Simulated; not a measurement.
# Timings for TiH2O2Cl2: PBE, PBE0 and more

TiH2O2Cl2 has 7 atoms, and is taken here as neutral and with spin multiplicity 3, which need not be its ground state. A run at the PBE0-D4/def2-TZVP level (193 basis functions) took 20 s, on 4 threads of an Arm Neoverse V2. Every run below took under a minute.

Neighbour distances: Ti–Cl 2.21 Å, Ti–O 1.76 to 1.77 Å, O–H 0.97 Å. Single points, computed with an electronic-structure code. Settings: def2-TZVP (193 functions); unrestricted; no search from other starts. Each one ran with 4 threads of an Arm Neoverse V2.

| Method | Energy (hartree) | Wall time | Notes |
| --- | --- | --- | --- |
| PBE-D4 | −1920.98439 | 4.4 s | started from an earlier run |
| r²SCAN-D4 | −1921.56622 | 13 s | started from an earlier run |
| PBE0-D4 | −1921.05175 | 20 s |  |

No ratio to PBE-D4 is drawn for r²SCAN-D4 or PBE0-D4, because of different settings or a start from an earlier run.

The PBE0-D4 run was launched with `dft run in.yaml --threads 4 --pin off --events-out ev --progress --plain --max-ram 3916MiB`.

Times are wall-clock times, each measured once on a host shared with other jobs, which makes it rough. The program was a development build of December 2026, and later builds may differ in speed. The results hold for the settings shown, and need not be converged.
